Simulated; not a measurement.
# Timings for C2H7FSSi: PBE, CCSD(T) and more

C2H7FSSi (SMILES CC(F)S[SiH3]) has 12 atoms, and is taken here as neutral and with spin multiplicity 1. A run at the CCSD(T)/def2-TZVPP level (275 basis functions) finished in 4.6 min, on 4 threads of an Arm Neoverse V1. Every run below took under five minutes.

Neighbour distances include: Si–S 2.14 Å, C–S 1.82 Å, C–F 1.38 Å, C–C 1.50 Å. Single points, computed with an electronic-structure code. Each one ran with 4 threads of an Arm Neoverse V1.

| Method | Basis | Energy (hartree) | Correlation energy (hartree) | HOMO–LUMO gap (eV) | Dipole (D) | Wall time | Notes |
| --- | --- | --- | --- | --- | --- | --- | --- |
| PBE-D4 | def2-TZVPP (275 functions) | −867.54100 | – | 5.25 | 1.52 | 3.5 s | also forces |
| r²SCAN-D4 | def2-TZVPP (275 functions) | −867.92089 | – | 5.80 | 1.59 | 7.0 s | also forces |
| B3LYP-D4 | def2-TZVPP (275 functions) | −868.12383 | – | 6.93 | 1.56 | 7.0 s | also forces |
| PBE0-D4 | def2-TZVPP (275 functions) | −867.61607 | – | 7.38 | – | 4.4 s |  |
| ωB97X-V | def2-TZVPP (275 functions) | −867.90361 | – | 11.82 | – | 11 s |  |
| B2PLYP | def2-TZVPP (275 functions) | −867.68291 | – | – | – | 8.0 s | 13 frozen orbitals |
| MP2 | def2-QZVPP (521 functions) | −866.82538 | −0.97174 | – | – | 35 s | 13 frozen orbitals |
| CCSD(T) | def2-TZVPP (275 functions) | −866.81740 | −0.99206 | – | – | 4.6 min | 13 frozen orbitals |

With matching settings and hardware, r²SCAN-D4/def2-TZVPP took about 2.0 times as long as PBE-D4/def2-TZVPP, and B3LYP-D4/def2-TZVPP about 2.0 times. No ratio to PBE-D4/def2-TZVPP is drawn for the other higher levels, since the runs differ in settings.

The CCSD(T)/def2-TZVPP run was launched with `dft run in.yaml --threads 4 --pin off --events-out ev --progress --plain --max-ram 10444MiB`.

Each time is the wall time of a single run on a host shared with other jobs, which makes it rough. The program was a development build of December 2026, and later builds may differ in speed. Unless noted, its times include a search for a lower state from other starts. The results hold for the settings shown, and need not be converged.
